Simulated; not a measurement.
# The cost of calculations on C3H7FO3Si

C3H7FO3Si (SMILES CCO[SiH](F)C(=O)O) has 15 atoms, and is taken here as neutral and with spin multiplicity 1. A run at the CCSD(T)/def2-SVP level (151 basis functions) needed 38 s, on 4 threads of an Arm Neoverse V2. Every run below took under a minute.

Neighbour distances include: Si–F 1.63 Å, Si–O 1.63 Å, Si–C 1.93 Å, C–O 1.21 to 1.43 Å. Single points, run with an electronic-structure code. Each run used 4 threads of an Arm Neoverse V2.

| Method | Basis | Energy (hartree) | Correlation energy (hartree) | Wall time | Notes |
| --- | --- | --- | --- | --- | --- |
| MP2 | def2-TZVPP (357 functions) | −732.53770 | −1.56702 | 8.1 s | 12 frozen orbitals |
| CCSD(T) | def2-SVP (151 functions) | −731.64215 | −1.32115 | 38 s | 12 frozen orbitals |

No cost ratio is given, since the runs differ in settings.

Another geometry was used too. Neighbour distances include: Si–F 1.62 Å, Si–O 1.60 Å, Si–C 1.91 Å, C–O 1.21 to 1.41 Å. Single point, run with an electronic-structure code. Settings: def2-SVP (151 functions); no search from other starts. r²SCAN-D4 took 1.5 s on 4 threads of an Arm Neoverse V2. Result: energy −732.96870 hartree.

The CCSD(T)/def2-SVP run was launched with `dft run input.yaml --threads 4 --pin off --max-ram 7830MiB --events-out events.jsonl --progress --plain --runs-dir runs`.

Times are wall-clock times, each measured once on a shared host, where other jobs can slow it. The times of the program are those of a development build of December 2026. Unless noted, its times include a search for a lower state from other starts. The results hold for the settings shown, and need not be converged.
